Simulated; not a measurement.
# What HF and r²SCAN cost for CH2Ge3

CH2Ge3 (SMILES [CH]1=[Ge]2[GeH]=[Ge]12) has 6 atoms, and is taken here as neutral and with spin multiplicity 3, which need not be its ground state. A run at the r²SCAN-D4/def2-SVP level (120 basis functions) needed 6.0 s, on 2 threads of an Arm Neoverse V2. Every run below took under ten seconds.

Neighbour distances: Ge–Ge 2.60 to 2.91 Å, Ge–C 1.88 Å, Ge–H 1.65 Å, C–H 1.08 Å. Single points, run with an electronic-structure code. Settings: unrestricted. Each one ran with 2 threads of an Arm Neoverse V2.

| Method | Basis | Energy (hartree) | Wall time | Notes |
| --- | --- | --- | --- | --- |
| r²SCAN-D4 | def2-SVP (120 functions) | −6269.38398 | 6.0 s | no search from other starts |
| HF | STO-3G (61 functions) | −6193.67916 | 5.7 s |  |

No cost ratio is given, since the runs differ in settings. ⟨S²⟩ of the unrestricted determinant reaches 2.56, against 2.00 for a pure spin state.

The r²SCAN-D4/def2-SVP run was launched with `dft run input.yaml --threads 2 --pin off --max-ram 4350MiB --events-out events.jsonl --progress --plain --runs-dir runs`.

Each time is the wall time of a single run on a host shared with other jobs, which makes it rough. The program was a development build of December 2026, and later builds may differ in speed. Unless noted, its times include a search for a lower state from other starts. The results hold for the settings shown, and need not be converged.
